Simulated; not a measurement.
# How long does CCSD(T) take for C2H9AlN?

C2H9AlN (SMILES [CH3][Al]([CH3])[NH3+]) has 13 atoms, and is taken here with a charge of +1 and with spin multiplicity 1. A run at the CCSD(T)/def2-SVP level (105 basis functions) needed 5.4 s, on 2 threads of an Intel Xeon at 2.7 GHz. Every run below took under ten seconds.

Neighbour distances: Al–N 2.03 Å, Al–C 1.92 Å, N–H 1.03 Å, C–H 1.10 Å. Single points, computed with an electronic-structure code. Each one ran with 2 threads of an Intel Xeon at 2.7 GHz.
- PBE0 (def2-TZVPD, 235 functions; also forces): 6.6 s; energy −378.40538 hartree, HOMO–LUMO gap 7.28 eV
- MP2 (def2-TZVPP, 261 functions; 8 frozen orbitals): 4.8 s; energy −377.89632 hartree, correlation energy −0.65242 hartree
- CCSD(T) (def2-SVP, 105 functions; 8 frozen orbitals): 5.4 s; energy −377.60512 hartree, correlation energy −0.59958 hartree

No ratio to PBE0/def2-TZVPD is drawn for MP2/def2-TZVPP or CCSD(T)/def2-SVP, since the runs differ in settings.

Another geometry was used too. Neighbour distances: Al–N 2.08 Å, Al–C 1.96 to 1.97 Å, N–H 1.02 Å, C–H 1.10 Å. Single point, computed with an electronic-structure code. Settings: def2-SVP (105 functions); no search from other starts. r²SCAN-D4 took 1.7 s on 2 threads of an Intel Xeon at 2.7 GHz. Result: energy −378.33216 hartree.

The CCSD(T)/def2-SVP run was launched with `dft run input.yaml --threads 2 --pin off --max-ram 4350MiB --events-out events.jsonl --progress --plain --runs-dir runs`.

Each time is the wall time of a single run on a shared host, where other jobs can slow it. The program was a development build of December 2026, and later builds may differ in speed. Unless noted, its times include a search for a lower state from other starts. The results hold for the settings shown, and need not be converged.
